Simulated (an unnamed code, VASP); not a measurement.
# How long does HSE06 take for PdBi?

The system is a crystal of composition PdBi. A run at the HSE06 level (4 atoms, 4×4×3 k mesh) needed 32 s in the unnamed code, on 2 threads of an Arm Neoverse V1.

Cell: 4 atoms, space group P6_3/mmc, edges of 4.230, 4.230 and 5.690 Å, angles of 90°, 90° and 120°, 22.04 Å³ per atom. Single points with forces and stress, computed with the unnamed code. Settings: no spin polarisation.

| Method | Basis | k mesh | Gap (eV) | Pressure (GPa) | Wall time | Hardware | Notes |
| --- | --- | --- | --- | --- | --- | --- | --- |
| LDA | all-electron LAPW | 7×7×5 | none | −2.5 | 61 s | 2 threads, Intel Xeon at 2.5 GHz (Skylake/Cascade Lake) | also bands on a path |
| PBEsol | all-electron LAPW | 7×7×5 | none | 0.4 | 61 s | 2 threads, Intel Xeon at 2.5 GHz (Skylake/Cascade Lake) | also bands on a path |
| r²SCAN | PAW, 500 eV | 6×6×4 | none | 3.0 | 12 s | 1 thread, Arm Neoverse V1 |  |
| HSE06 | PAW, 420 eV | 4×4×3 | none | 1.5 | 32 s | 2 threads, Arm Neoverse V1 | also DOS |
| PBE0 | PAW, 420 eV | 4×4×3 | none | 1.5 | 35 s | 2 threads, Arm Neoverse V1 | also DOS |

No ratio to LDA is drawn for r²SCAN, HSE06 or PBE0, since the runs differ in hardware and settings.

The starting cell is the same as above. Relaxations of cell and atoms, computed with VASP 6.6.1. Settings: no spin polarisation.

| Method | Basis | k mesh | Relaxed volume (Å³/atom) | Gap (eV) |
| --- | --- | --- | --- | --- |
| LDA | PAW (Bi_d, Pd), 500 eV | 5×5×3 | 21.59 | none |
| r²SCAN | PAW (Bi_d, Pd), 600 eV | 9×9×6 | 22.69 | none |

The HSE06 run was launched with `dft run input.yaml --threads 2 --pin off --max-ram 5632MiB --backend cpu --events-out ev --progress --plain --runs-dir out`.

Times are wall-clock times, each measured once on a host shared with other jobs, which makes it rough. The times of the unnamed code are those of a development build of December 2026. The results hold for the settings shown, and need not be converged.
